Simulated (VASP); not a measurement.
# Timings for FeSn2H4Cl2: revPBE and r²SCAN

The system is a crystal of composition FeSn2H4Cl2. A run at the r²SCAN level (9 atoms, 3×3×5 k mesh) took 5.3 min in VASP, with 1 MPI rank on an Intel Xeon Platinum 8488C (Sapphire Rapids). Every run below took under ten minutes.

Cell: 9 atoms, space group C2/m, edges of 6.210, 6.210 and 4.006 Å, angles of 84.7°, 84.7° and 98.6°, 16.80 Å³ per atom. Single points with forces and stress, run with VASP 6.6.1. Settings: a 3×3×5 k mesh; no spin polarisation. Hardware for each run: 1 MPI rank on an Intel Xeon Platinum 8488C (Sapphire Rapids).
- revPBE (plane waves to 600 eV with PAW (Cl, Fe, H, Sn_d)): 90 s; no gap, pressure 50.2 GPa, largest force 34.488 eV/Å
- r²SCAN (plane waves to 660 eV with PAW (Cl, Fe, H, Sn_d)): 5.3 min; gap 0.21 eV, pressure 48.8 GPa, largest force 34.724 eV/Å

No cost ratio is given, since the runs differ in settings. The forces show that the atoms are well away from equilibrium. The time of r²SCAN includes a first step with PBE, which took 1.7 min.

Each step of the r²SCAN run was launched with `mpirun -np 1 vasp_std > vasp.out`.

Each time is the wall time of a single run on a host shared with other jobs, which makes it rough. Gaps are read on the k mesh, which can miss the band edges. Results belong to these settings; their convergence is not shown here.
